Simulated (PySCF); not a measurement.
# C5H14B: results and run times by method

C5H14B (SMILES [BH3-]C(C)(C)CC) has 20 atoms, and is taken here with a charge of −1 and with spin multiplicity 1. An NMR calculation at the PBE0/pcSseg-1 level (172 basis functions) took 18 s in PySCF, on 1 thread of an Arm Neoverse V1. Every run below took under a minute.

Neighbour distances: C–C 1.52 to 1.54 Å, B–C 1.66 Å, C–H 1.10 to 1.11 Å, B–H 1.25 Å. NMR calculation, run with PySCF 2.14.0 (with in-house routines). Settings: pcSseg-1 (172 functions); density fitting. PBE0 took 18 s on 1 thread of an Arm Neoverse V1. Result: mean C shielding 153.1 ppm, mean H shielding 30.52 ppm, HOMO–LUMO gap 7.43 eV.

The geometry is the same as above. Single point, computed with PySCF 2.14.0 (with in-house routines). Settings: ma-def2-SVP (178 functions); density fitting; continuum solvent, dichloromethane. ωB97X-D3(BJ) took 11 s on 1 thread of an Arm Neoverse V1. Result: energy −223.90890 hartree, HOMO–LUMO gap 10.20 eV.

Each time is the wall time of a single run on a host shared with other jobs, which makes it rough. The results hold for the settings shown, and need not be converged.
